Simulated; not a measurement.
# Al2Sb: results and run times by method

Al2Sb has 3 atoms, and is taken here with a charge of +1 and with spin multiplicity 1. A run at the CCSD(T)/def2-TZVPP level (134 basis functions) took 6.0 s, on 4 threads of an Arm Neoverse V1, building on an earlier run. Every run below took under ten seconds.

Neighbour distances: Al–Sb 2.61 Å, Al–Al 2.43 Å. Single points, computed with an electronic-structure code. Settings: no search from other starts; core potential; started from an earlier run. Each one ran with 4 threads of an Arm Neoverse V1.

| Method | Basis | Energy (hartree) | Correlation energy (hartree) | HOMO–LUMO gap (eV) | Wall time | Notes |
| --- | --- | --- | --- | --- | --- | --- |
| LDA | def2-TZVP (124 functions) | −722.39453 | – | 0.57 | 0.50 s |  |
| PBE-D4 | def2-TZVP (124 functions) | −724.58119 | – | 0.62 | 0.85 s |  |
| r²SCAN-D4 | def2-TZVP (124 functions) | −724.87503 | – | 0.78 | 2.1 s |  |
| B3LYP-D4 | def2-TZVP (124 functions) | −724.96577 | – | 1.69 | 1.2 s |  |
| BHLYP-D4 | def2-TZVP (124 functions) | −724.77640 | – | 3.40 | 1.3 s |  |
| ωB97M-V | def2-TZVP (124 functions) | −724.76991 | – | 5.50 | 4.7 s | also forces |
| PBE-QIDH | def2-TZVP (124 functions) | −724.22940 | – | – | 2.1 s | 14 frozen orbitals |
| MP2 | def2-TZVP (124 functions) | −723.28122 | −0.45603 | – | 1.3 s | 14 frozen orbitals |
| RPA@PBE | def2-TZVP (124 functions) | −723.46293 | −0.67362 | – | 3.2 s | 14 frozen orbitals |
| CCSD(T) | def2-TZVPP (134 functions) | −723.30767 | −0.48232 | – | 6.0 s | 14 frozen orbitals |

No ratio to PBE-D4/def2-TZVP is drawn for the higher levels, because of different settings or a start from an earlier run.

The CCSD(T)/def2-TZVPP run was launched with `dft run in.yaml --threads 4 --pin off --events-out ev --progress --plain --max-ram 3916MiB`.

Times are wall-clock times, each measured once on a host shared with other jobs, which makes it rough. The times of the program are those of a development build of December 2026. The results hold for the settings shown, and need not be converged.
